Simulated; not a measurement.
The cost of calculations on Si2H5S

Si2H5S has 8 atoms, and is taken here with a charge of +1 and with spin multiplicity 1. A run at the CCSD(T)/def2-TZVPP level (196 basis functions) finished in 40 s, on 2 threads of an Arm Neoverse V2. Every run below took under a minute.

Neighbour distances: Si–S 2.31 Å, Si–Si 2.41 Å, S–H 1.35 Å, Si–H 1.48 to 1.49 Å. Single points, computed with an electronic-structure code. Settings: def2-TZVPP (196 functions). Hardware for each run: 2 threads of an Arm Neoverse V2.

Method     Energy (hartree)  Correlation energy (hartree)  HOMO–LUMO gap (eV)  Wall time  Notes
PBE-D4     −979.41534        –                             –                   2.3 s
r²SCAN-D4  −979.79675        –                             –                   5.5 s
B3LYP-D4   −979.95840        –                             –                   3.1 s
PBE0-D4    −979.50188        –                             3.44                3.4 s
ωB97M-V    −979.80606        –                             –                   11 s
CCSD(T)    −978.51108        −0.47929                      –                   40 s       15 frozen orbitals

At the same numerical settings on the same kind of machine, r²SCAN-D4 took about 2.4 times as long as PBE-D4, ωB97M-V about 4.9 times and CCSD(T) about 18 times.

The CCSD(T) run was launched with:
    dft run in.yaml --threads 2 --pin off --events-out ev --progress --plain --max-ram 4352MiB

Each time is the wall time of a single run on a host shared with other jobs, which makes it rough. The times of the program are those of a development build of December 2026. Unless noted, its times include a search for a lower state from other starts. Results belong to these settings; their convergence is not shown here.
